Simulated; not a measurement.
# How long does HSE06 take for Y2Cd30Se32?

The system is a supercell of composition Y2Cd30Se32. A run at the HSE06 level (64 atoms, 1×1×1 shifted k mesh) took 98 s, on one NVIDIA GB300 GPU and 8 threads of an Arm Neoverse V2. Every run below took under five minutes.

Cell: 64 atoms, edges of 12.160 Å, angles of 90°, 28.09 Å³ per atom. Single point with forces, populations and analysis of states, computed with an electronic-structure code. Settings: plane waves to 420 eV with PAW; a 1×1×1 shifted k mesh; no spin polarisation; symmetry off. HSE06 took 98 s on one NVIDIA GB300 GPU and 8 threads of an Arm Neoverse V2. Result: largest force 0.021 eV/Å.

At one k point in this cell, the results of HSE06 may be off.

Starting cell: 64 atoms, edges of 12.160 Å, angles of 90°, 28.09 Å³ per atom. Its atoms' positions may differ from those above. Relaxation of the atoms, run with an electronic-structure code. Further output: populations. Settings: plane waves to 420 eV with PAW; a 1×1×1 shifted k mesh; no spin polarisation; symmetry off. PBEsol took 13 s on one NVIDIA GB300 GPU and 8 threads of an Arm Neoverse V2. Result: gap 0.86 eV.

The HSE06 run was launched with `dft run in.yaml --threads 8 --pin off --max-ram 118750MiB --runs-dir r --events-out ev --progress --plain --backend cuda --devices 0,`.

Each time is the wall time of a single run on a host shared with other jobs, which makes it rough. Other jobs may have used the GPU too. The times of the program are those of a development build of December 2026. Gaps lie between the cell's highest filled and lowest empty level on the k mesh. Results belong to these settings; their convergence is not shown here.
